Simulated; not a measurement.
# The cost of calculations on CH4CaGe

CH4CaGe has 7 atoms, and is taken here as neutral and with spin multiplicity 1. A run at the r²SCAN-D4/def2-SVP level (90 basis functions) finished in 2.3 s, on 1 thread of an Intel Xeon 6975P-C (Granite Rapids). Every run below took under ten seconds.

Neighbour distances include: Ca–Ge 2.68 Å, Ge–C 1.87 Å, Ca–C 2.50 Å, Ge–H 1.86 Å. Single points, computed with an electronic-structure code. Each run used 1 thread of an Intel Xeon 6975P-C (Granite Rapids).
- r²SCAN-D4 (def2-SVP, 90 functions; no search from other starts): 2.3 s; energy −2794.56834 hartree
- HF (STO-3G, 40 functions): 0.32 s; energy −2761.26793 hartree

No ratio is drawn from the two times, since the runs differ in settings.

The r²SCAN-D4/def2-SVP run was launched with `dft run input.yaml --threads 1 --pin off --max-ram 2610MiB --events-out events.jsonl --progress --plain --runs-dir runs`.

Each time is the wall time of a single run on a shared host, where other jobs can slow it. The program was a development build of December 2026, and later builds may differ in speed. Unless noted, its times include a search for a lower state from other starts. Results belong to these settings; their convergence is not shown here.
